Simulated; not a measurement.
# AsH3SO at 2 levels of theory: results, times and hardware

AsH3SO (SMILES O[AsH]S) has 6 atoms, and is taken here as neutral and with spin multiplicity 1. A geometry optimisation at the ωB97X-V/def2-SVP level (79 basis functions) needed 60 s, on 1 thread of an Arm Neoverse V2. Every run below took under five minutes.

Neighbour distances at the start include: As–S 2.28 Å, As–O 1.83 Å, As–H 1.54 Å, S–H 1.36 Å. Geometry optimisation, run with an electronic-structure code. Settings: def2-SVP (79 functions). ωB97X-V took 60 s on 1 thread of an Arm Neoverse V2. Result: energy −2710.35253 hartree, dipole 2.26 D.

Neighbour distances at the start include: As–S 2.22 Å, As–O 1.79 Å, As–H 1.49 Å, S–H 1.33 Å. Geometry optimisation, run with an electronic-structure code. Settings: def2-SVP (79 functions). PBE took 12 s on 1 thread of an Arm Neoverse V2. Result: energy −2710.06358 hartree, dipole 2.17 D.

The ωB97X-V run was launched with `dft run input.yaml --threads 1 --pin off --max-ram 2560MiB --backend cpu --events-out ev --progress --plain --runs-dir out`.

Times are wall-clock times, each measured once on a host shared with other jobs, which makes it rough. The program was a development build of December 2026, and later builds may differ in speed. Unless noted, its times include a search for a lower state from other starts. Results belong to these settings; their convergence is not shown here.
